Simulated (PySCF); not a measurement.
# How long does B3LYP take for C2H7GaGe?

C2H7GaGe (SMILES C=[C]([GaH2])[GeH3]) has 11 atoms, and is taken here as neutral and with spin multiplicity 1. An NMR calculation at the B3LYP/pcSseg-2 level (296 basis functions) finished in 42 s in PySCF, on 1 thread of an Arm Neoverse V1.

Neighbour distances include: Ge–C 1.95 Å, Ga–C 1.96 Å, C–C 1.35 Å, Ge–H 1.54 Å. NMR calculations, computed with PySCF 2.14.0 (with in-house routines). Settings: pcSseg-2 (296 functions); density fitting. Each one ran with 1 thread of an Arm Neoverse V1.
- LDA: 58 s; mean C shielding 2.4 ppm, mean H shielding 24.65 ppm, HOMO–LUMO gap 3.56 eV
- PBE: 60 s; mean C shielding 9.9 ppm, mean H shielding 25.32 ppm, HOMO–LUMO gap 3.71 eV
- B3LYP: 42 s; mean C shielding 8.7 ppm, mean H shielding 25.70 ppm, HOMO–LUMO gap 5.24 eV
- LC-ωPBE: 75 s; mean C shielding 16.2 ppm, mean H shielding 25.71 ppm, HOMO–LUMO gap 10.34 eV
- PBE0: 43 s; mean C shielding 14.8 ppm, mean H shielding 25.53 ppm, HOMO–LUMO gap 5.69 eV

On like hardware and at like settings, PBE0 took about 0.71 times as long as PBE. A ratio under one can come from fewer iterations or a quieter host.

Times are wall-clock times, each measured once on a shared host, where other jobs can slow it. Results belong to these settings; their convergence is not shown here.
